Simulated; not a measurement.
# Cu16ZnGa16Se32: results and run times by method

The system is a supercell of composition Cu16ZnGa16Se32 with a charge of +2 per cell. A run at the HSE06 level (65 atoms, 1×1×1 shifted k mesh) finished in 50 s, on one NVIDIA GB200 GPU and 8 threads of an Arm Neoverse V2. Every run below took under a minute.

Cell: 65 atoms, edges of 11.140, 11.140 and 11.071 Å, angles of 90°, 21.14 Å³ per atom. Single point with forces, populations and analysis of states, computed with an electronic-structure code. Settings: plane waves to 420 eV with PAW; a 1×1×1 shifted k mesh; no spin polarisation; symmetry off. HSE06 took 50 s on one NVIDIA GB200 GPU and 8 threads of an Arm Neoverse V2. Result: gap 2.24 eV, largest force 0.497 eV/Å.

Starting cell: 65 atoms, edges of 11.140, 11.140 and 11.071 Å, angles of 90°, 21.14 Å³ per atom. Its atoms' positions may differ from those above. Relaxation of the atoms, run with an electronic-structure code. Further output: populations. Settings: plane waves to 420 eV with PAW; a 1×1×1 shifted k mesh; no spin polarisation; symmetry off. PBEsol took 27 s on one NVIDIA GB200 GPU and 8 threads of an Arm Neoverse V2. Result: gap 1.17 eV.

The HSE06 run was launched with `dft run in.yaml --threads 8 --pin off --max-ram 118750MiB --runs-dir r --events-out ev --progress --plain --backend cuda --devices 0, --max-vram 170GiB`.

Each time is the wall time of a single run on a host shared with other jobs, which makes it rough. Other jobs may have used the GPU too. The program was a development build of December 2026, and later builds may differ in speed. Gaps lie between the cell's highest filled and lowest empty level on the k mesh. Results belong to these settings; their convergence is not shown here.
